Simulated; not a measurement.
# CH2BrFO2: results and run times by method

CH2BrFO2 (SMILES OC(O)(F)Br) has 7 atoms, and is taken here as neutral and with spin multiplicity 1. A run at the CCSD(T)/def2-TZVPP level (200 basis functions) finished in 32 s, on 4 threads of an Intel Xeon 6975P-C (Granite Rapids). Every run below took under a minute.

Neighbour distances: C–Br 1.97 Å, C–F 1.34 Å, C–O 1.36 Å, O–H 0.96 to 0.97 Å. Single points, run with an electronic-structure code. Hardware for each run: 4 threads of an Intel Xeon 6975P-C (Granite Rapids).

| Method | Basis | Energy (hartree) | Correlation energy (hartree) | HOMO–LUMO gap (eV) | Dipole (D) | Wall time | Notes |
| --- | --- | --- | --- | --- | --- | --- | --- |
| LDA | def2-TZVPP (200 functions) | −2858.29509 | – | 5.41 | – | 0.65 s |  |
| revPBE-D4 | def2-TZVPP (200 functions) | −2863.59244 | – | 5.51 | – | 1.0 s |  |
| B97M-V | def2-TZVPP (200 functions) | −2863.34398 | – | 6.29 | – | 3.2 s |  |
| r²SCAN-D4 | def2-TZVPP (200 functions) | −2863.74478 | – | 6.06 | 2.66 | 2.2 s | also forces |
| HSE06-D4 | def2-TZVPP (200 functions) | −2863.29319 | – | 7.12 | – | 1.9 s |  |
| LC-ωPBE | def2-TZVPP (200 functions) | −2863.37064 | – | 13.09 | – | 1.4 s |  |
| PBE0-D4 | def2-TZVPP (200 functions) | −2863.30123 | – | 7.91 | – | 1.6 s |  |
| B2PLYP | def2-TZVPP (200 functions) | −2863.32503 | – | – | – | 2.7 s | 13 frozen orbitals |
| MP2 | def2-QZVPP (377 functions) | −2862.35941 | −1.55702 | – | – | 11 s | 13 frozen orbitals |
| RPA@PBE | def2-TZVPP (200 functions) | −2862.41508 | −1.74057 | – | – | 2.4 s | 13 frozen orbitals |
| CCSD(T) | def2-TZVPP (200 functions) | −2861.95565 | −1.21537 | – | – | 32 s | 13 frozen orbitals |

At the same numerical settings on the same kind of machine, B2PLYP/def2-TZVPP took about 2.7 times as long as revPBE-D4/def2-TZVPP, RPA@PBE/def2-TZVPP about 2.4 times and CCSD(T)/def2-TZVPP about 32 times. No ratio to revPBE-D4/def2-TZVPP is drawn for r²SCAN-D4/def2-TZVPP or MP2/def2-QZVPP, since the runs differ in settings.

The CCSD(T)/def2-TZVPP run was launched with `dft run in.yaml --threads 4 --pin off --events-out ev --progress --plain --max-ram 10444MiB`.

Each time is the wall time of a single run on a host shared with other jobs, which makes it rough. The program was a development build of December 2026, and later builds may differ in speed. Unless noted, its times include a search for a lower state from other starts. The results hold for the settings shown, and need not be converged.
